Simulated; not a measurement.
# Timings for AlSiNH5ClF: HF and r²SCAN

AlSiNH5ClF (SMILES [NH3+][Al-]([F])([SiH2+])[Cl]) has 10 atoms, and is taken here with a charge of +1 and with spin multiplicity 1. A run at the r²SCAN-D4/def2-SVP level (107 basis functions) finished in 1.4 s, on 2 threads of an Intel Xeon 6975P-C (Granite Rapids). Every run below took under ten seconds.

Neighbour distances include: Al–Cl 2.01 Å, Al–Si 2.49 Å, Al–F 1.65 Å, Al–N 2.05 Å. Single points, computed with an electronic-structure code. Each one ran with 2 threads of an Intel Xeon 6975P-C (Granite Rapids).

| Method | Basis | Energy (hartree) | HOMO–LUMO gap (eV) | Wall time | Notes |
| --- | --- | --- | --- | --- | --- |
| r²SCAN-D4 | def2-SVP (107 functions) | −1149.02167 | 2.87 | 1.4 s | no search from other starts |
| HF | STO-3G (42 functions) | −1133.88495 | – | 0.24 s |  |

No ratio is drawn from the two times, since the runs differ in settings.

The r²SCAN-D4/def2-SVP run was launched with `dft run input.yaml --threads 2 --pin off --max-ram 4350MiB --events-out events.jsonl --progress --plain --runs-dir runs`.

Each time is the wall time of a single run on a host shared with other jobs, which makes it rough. The program was a development build of December 2026, and later builds may differ in speed. Unless noted, its times include a search for a lower state from other starts. Results belong to these settings; their convergence is not shown here.
